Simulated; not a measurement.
# Timings for CH9NSSi2: r²SCAN and PBE0

CH9NSSi2 (SMILES C[SiH](S)N[SiH3]) has 14 atoms, and is taken here as neutral and with spin multiplicity 3, which need not be its ground state. A run at the PBE0/def2-SVPD level (187 basis functions) took 29 s, on 2 threads of an AMD EPYC 7R43 (Zen 3).

Neighbour distances include: Si–S 2.16 Å, Si–N 1.74 Å, Si–C 1.87 Å, S–H 1.35 Å. Single point, run with an electronic-structure code. Settings: def2-SVPD (187 functions); unrestricted. PBE0 took 29 s on 2 threads of an AMD EPYC 7R43 (Zen 3). Result: energy −1074.46500 hartree.

Another geometry was used too. Neighbour distances include: Si–S 2.16 Å, Si–N 1.73 to 1.74 Å, Si–C 1.89 Å, S–H 1.32 Å. Single point, computed with an electronic-structure code. Settings: def2-SVP (127 functions); unrestricted; no search from other starts. r²SCAN-D4 took 6.0 s on 2 threads of an AMD EPYC 7R43 (Zen 3). Result: energy −1074.80109 hartree.

The PBE0/def2-SVPD run was launched with `dft run input.yaml --threads 2 --pin off --max-ram 4350MiB --events-out events.jsonl --progress --plain --runs-dir runs`.

Times are wall-clock times, each measured once on a host shared with other jobs, which makes it rough. The times of the program are those of a development build of December 2026. Unless noted, its times include a search for a lower state from other starts. Results belong to these settings; their convergence is not shown here.
